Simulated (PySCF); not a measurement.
# What OPBE and PBE0 cost for C3H17FO5Si7

C3H17FO5Si7 (SMILES C=C[SiH]1O[SiH]([SiH3])O[SiH2]O[Si](C)(F)O[SiH]([SiH3])O1) has 33 atoms, and is taken here as neutral and with spin multiplicity 1. An NMR calculation at the PBE0/6-31G* level (286 basis functions) finished in 2.9 min in PySCF, on 1 thread of an Arm Neoverse V1. Every run below took under five minutes.

Neighbour distances include: Si–Si 2.29 Å, Si–F 1.61 Å, Si–O 1.60 to 1.63 Å, Si–C 1.88 Å. NMR calculation, computed with PySCF 2.14.0 (with in-house routines). Settings: 6-31G* (286 functions); density fitting. PBE0 took 2.9 min on 1 thread of an Arm Neoverse V1. Result: mean C shielding 110.0 ppm, mean H shielding 28.25 ppm, HOMO–LUMO gap 7.56 eV.

Another geometry was used too. Neighbour distances include: Si–Si 2.33 to 2.34 Å, Si–F 1.59 Å, Si–O 1.65 to 1.67 Å, Si–C 1.89 to 1.91 Å. Single point, run with PySCF 2.14.0 (with in-house routines). Settings: 6-31G* (286 functions); density fitting. OPBE took 2.7 min on 1 thread of an Arm Neoverse V1. Result: energy −2626.64424 hartree, HOMO–LUMO gap 5.23 eV, dipole 0.68 D.

Each time is the wall time of a single run on a shared host, where other jobs can slow it. The results hold for the settings shown, and need not be converged.
